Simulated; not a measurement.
# What r²SCAN and CCSD(T) cost for C5H8FNO

C5H8FNO (SMILES C=C(N)C(=O)C(C)F) has 16 atoms, and is taken here as neutral and with spin multiplicity 1. A run at the CCSD(T)/def2-SVP level (152 basis functions) took 2.6 min, on 2 threads of an Intel Xeon at 2.5 GHz (Skylake/Cascade Lake).

Neighbour distances include: C–F 1.39 Å, C–O 1.22 Å, C–N 1.38 Å, C–C 1.35 to 1.53 Å. Single points, run with an electronic-structure code. Each one ran with 2 threads of an Intel Xeon at 2.5 GHz (Skylake/Cascade Lake).

| Method | Basis | Energy (hartree) | Correlation energy (hartree) | Wall time | Notes |
| --- | --- | --- | --- | --- | --- |
| MP2 | def2-TZVPP (360 functions) | −424.40068 | −1.50712 | 55 s | 8 frozen orbitals |
| CCSD(T) | def2-SVP (152 functions) | −423.70421 | −1.30537 | 2.6 min | 8 frozen orbitals |

No cost ratio is given, since the runs differ in settings.

Another geometry was used too. Neighbour distances include: C–F 1.38 Å, C–O 1.21 Å, C–N 1.38 Å, C–C 1.34 to 1.53 Å. Single point, computed with an electronic-structure code. Settings: def2-SVP (152 functions); no search from other starts. r²SCAN-D4 took 6.9 s on 2 threads of an Intel Xeon at 2.5 GHz (Skylake/Cascade Lake). Result: energy −424.59955 hartree, HOMO–LUMO gap 2.90 eV.

The CCSD(T)/def2-SVP run was launched with `dft run input.yaml --threads 2 --pin off --max-ram 5220MiB --events-out events.jsonl --progress --plain --runs-dir runs`.

Times are wall-clock times, each measured once on a host shared with other jobs, which makes it rough. The times of the program are those of a development build of December 2026. Unless noted, its times include a search for a lower state from other starts. The results hold for the settings shown, and need not be converged.
